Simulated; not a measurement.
# KHg: results and run times by method

The system is a crystal of composition KHg. A relaxation of cell and atoms at the r²SCAN level (2 atoms, 14×14×12 k mesh) finished in 4.8 min, on 1 thread of a virtual AMD Turin (Zen 5). Every run below took under ten minutes.

Starting cell: 2 atoms, space group P4/mmm, edges of 3.858, 3.858 and 5.056 Å, angles of 90°, 37.62 Å³ per atom. Relaxations of cell and atoms, computed with an electronic-structure code. Settings: a 14×14×12 k mesh; no spin polarisation.

| Method | Basis | Relaxed volume (Å³/atom) | Gap (eV) | Wall time | Hardware | Notes |
| --- | --- | --- | --- | --- | --- | --- |
| PBE | PAW, 420 eV | 39.00 | none | 3.0 min | 1 thread, Intel Xeon Platinum 8259CL (Cascade Lake) |  |
| r²SCAN | PAW, 500 eV | 36.28 | none | 4.8 min | 1 thread, virtual AMD Turin (Zen 5) | also fields on a grid |

No ratio is drawn from the two times, since the runs differ in hardware and settings.

The r²SCAN run was launched with `dft run input.yaml --threads 1 --pin off --max-ram 3072MiB --backend cpu --events-out ev --progress --plain --runs-dir out`.

Each time is the wall time of a single run on a host shared with other jobs, which makes it rough. The program was a development build of December 2026, and later builds may differ in speed. The results hold for the settings shown, and need not be converged.
